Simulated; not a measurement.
# How long does HSE06 take for Ga15N17?

The system is a supercell of composition Ga15N17 with a charge of −1 per cell. A run at the HSE06 level (32 atoms, 1×1×1 shifted k mesh) needed 33 s, on one NVIDIA H100 GPU and 2 threads of an AMD EPYC 7R13 (Zen 3), building on an earlier run. Every run below took under a minute.

Cell: 32 atoms, edges of 6.437, 6.437 and 10.487 Å, angles of 90°, 90° and 120°, 11.76 Å³ per atom. Single points with forces, run with an electronic-structure code. Settings: a 1×1×1 shifted k mesh; spin-polarised; total moment held. Hardware for each run: one NVIDIA H100 GPU and 2 threads of an AMD EPYC 7R13 (Zen 3).

| Method | Basis | Gap (eV) | Largest force (eV/Å) | Net moment (μB) | Wall time | Notes |
| --- | --- | --- | --- | --- | --- | --- |
| LDA | PAW (an earlier set), 420 eV | 0.84 | 0.676 | 1.00 | 2.7 s |  |
| PBE | PAW (an earlier set), 550 eV | 1.08 | 0.017 | 1.00 | 2.1 s |  |
| r²SCAN | PAW (an earlier set), 500 eV | 1.48 | 0.497 | 1.00 | 4.1 s |  |
| HSE06 | PAW (an earlier set), 420 eV | 2.69 | 1.207 | 1.00 | 33 s | started from an earlier run; also populations, field gradients and analysis of states |

No ratio to PBE is drawn for r²SCAN or HSE06, since the runs differ in settings. The gap is 1.85 eV wider with HSE06 than with LDA. At one k point in this cell, the results of HSE06 may be off.

Times are wall-clock times, each measured once on a shared host, where other jobs can slow it. Other jobs may have used the GPU too. The program was a development build of December 2026, and later builds may differ in speed. With spin, its times can include a search for a lower state. Gaps lie between the cell's highest filled and lowest empty level on the k mesh. The 1×1×1 mesh is coarse, and a denser one would cost more. Results belong to these settings; their convergence is not shown here.
